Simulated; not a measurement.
# Timings for C4H11PSSi: HF and r²SCAN

C4H11PSSi (SMILES CCP1(=S)CC1[SiH3]) has 18 atoms, and is taken here as neutral and with spin multiplicity 1. A run at the r²SCAN-D4/def2-SVP level (165 basis functions) needed 4.5 s, on 4 threads of an Arm Neoverse N1. Every run below took under ten seconds.

Neighbour distances include: P–S 1.94 Å, C–P 1.82 to 1.85 Å, Si–C 1.89 Å, C–C 1.52 to 1.55 Å. Single points, run with an electronic-structure code. Each run used 4 threads of an Arm Neoverse N1.
- r²SCAN-D4 (def2-SVP, 165 functions; no search from other starts): 4.5 s; energy −1187.46132 hartree
- HF (STO-3G, 58 functions): 0.42 s; energy −1171.64715 hartree

No ratio is drawn from the two times, since the runs differ in settings.

The r²SCAN-D4/def2-SVP run was launched with `dft run input.yaml --threads 4 --pin off --max-ram 7830MiB --events-out events.jsonl --progress --plain --runs-dir runs`.

Each time is the wall time of a single run on a host shared with other jobs, which makes it rough. The program was a development build of December 2026, and later builds may differ in speed. Unless noted, its times include a search for a lower state from other starts. The results hold for the settings shown, and need not be converged.
